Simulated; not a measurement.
# How long does HSE06 take for BSiNH6S?

BSiNH6S (SMILES [SiH3]NBS) has 10 atoms, and is taken here as neutral and with spin multiplicity 3, which need not be its ground state. A run at the HSE06-D3(BJ)-ATM/ANO-RCC-VTZP level (212 basis functions) took 84 s, on 2 threads of an Arm Neoverse V1. Every run below took under five minutes.

Neighbour distances include: Si–N 1.74 Å, B–S 1.81 Å, B–N 1.40 Å, S–H 1.34 Å. Single points, run with an electronic-structure code. Settings: unrestricted. Each run used 2 threads of an Arm Neoverse V1.

| Method | Basis | Energy (hartree) | Dipole (D) | Wall time | Notes |
| --- | --- | --- | --- | --- | --- |
| HSE06-D3(BJ)-ATM | ANO-RCC-VTZP (212 functions) | −772.20352 | 1.70 | 84 s | also forces |
| ωB97M-V | 6-31G* (76 functions) | −770.61667 | – | 27 s |  |

No cost ratio is given, since the runs differ in settings.

The HSE06-D3(BJ)-ATM/ANO-RCC-VTZP run was launched with `dft run in.yaml --threads 2 --pin off --events-out ev --progress --plain --max-ram 4352MiB`.

Times are wall-clock times, each measured once on a host shared with other jobs, which makes it rough. The times of the program are those of a development build of December 2026. Unless noted, its times include a search for a lower state from other starts. Results belong to these settings; their convergence is not shown here.
